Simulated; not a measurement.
# Timings for BNH4Se: PBE0 and B2GP-PLYP

BNH4Se (SMILES NB[SeH]) has 7 atoms, and is taken here as neutral and with spin multiplicity 3, which need not be its ground state. A run at the B2GP-PLYP/aug-cc-pVTZ level (243 basis functions) needed 93 s, on 2 threads of an Arm Neoverse V1.

Neighbour distances include: B–Se 1.97 Å, B–N 1.39 Å, Se–H 1.47 Å, N–H 1.01 Å. Single point, computed with an electronic-structure code. Settings: def2-TZVPD (167 functions); unrestricted. PBE0 took 29 s on 2 threads of an Arm Neoverse V1. Result: energy −2483.08820 hartree.

Another geometry was used too. Neighbour distances include: B–Se 1.96 Å, B–N 1.39 Å, Se–H 1.46 Å, N–H 1.00 to 1.01 Å. Single point with forces, computed with an electronic-structure code. Settings: aug-cc-pVTZ (243 functions); unrestricted. B2GP-PLYP (11 frozen orbitals) took 93 s on 2 threads of an Arm Neoverse V1. Result: energy −2482.89780 hartree.

The B2GP-PLYP/aug-cc-pVTZ run was launched with `dft run in.yaml --threads 2 --pin off --events-out ev --progress --plain --max-ram 4352MiB`.

Times are wall-clock times, each measured once on a shared host, where other jobs can slow it. The times of the program are those of a development build of December 2026. Unless noted, its times include a search for a lower state from other starts. The results hold for the settings shown, and need not be converged.
